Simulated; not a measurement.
# Timings for C3H10BNSi: B97M-V and LC-ωPBE

C3H10BNSi has 16 atoms, and is taken here with a charge of +1 and with spin multiplicity 2. A run at the LC-ωPBE/aug-cc-pVTZ level (510 basis functions) took 30 s, on 4 threads of an AMD EPYC 9R45 (Zen 5). Every run below took under a minute.

Neighbour distances: Si–N 2.20 Å, C–N 1.83 Å, B–N 1.75 Å, C–C 1.66 to 1.87 Å. No bond of normal length joins its 11 pieces, which come within 1.35 Å. The geometry need not be a minimum. Single point with forces, run with an electronic-structure code. Settings: aug-cc-pVTZ (510 functions); unrestricted. LC-ωPBE took 30 s on 4 threads of an AMD EPYC 9R45 (Zen 5). Result: energy −488.39279 hartree.

⟨S²⟩ of the unrestricted determinant reaches 1.12, against 0.75 for a pure spin state.

Another geometry was used too. Neighbour distances include: Si–N 1.69 Å, C–N 1.55 Å, B–N 1.42 Å, C–C 1.55 to 1.58 Å. The geometry need not be a minimum. Single point, run with an electronic-structure code. Settings: def2-SVP (138 functions); unrestricted. B97M-V took 6.0 s on 4 threads of an AMD EPYC 9R45 (Zen 5). Result: energy −488.54376 hartree.

The LC-ωPBE/aug-cc-pVTZ run was launched with `dft run in.yaml --threads 4 --pin off --events-out ev --progress --plain --max-ram 11315MiB`.

Times are wall-clock times, each measured once on a host shared with other jobs, which makes it rough. The times of the program are those of a development build of December 2026. Unless noted, its times include a search for a lower state from other starts. Results belong to these settings; their convergence is not shown here.
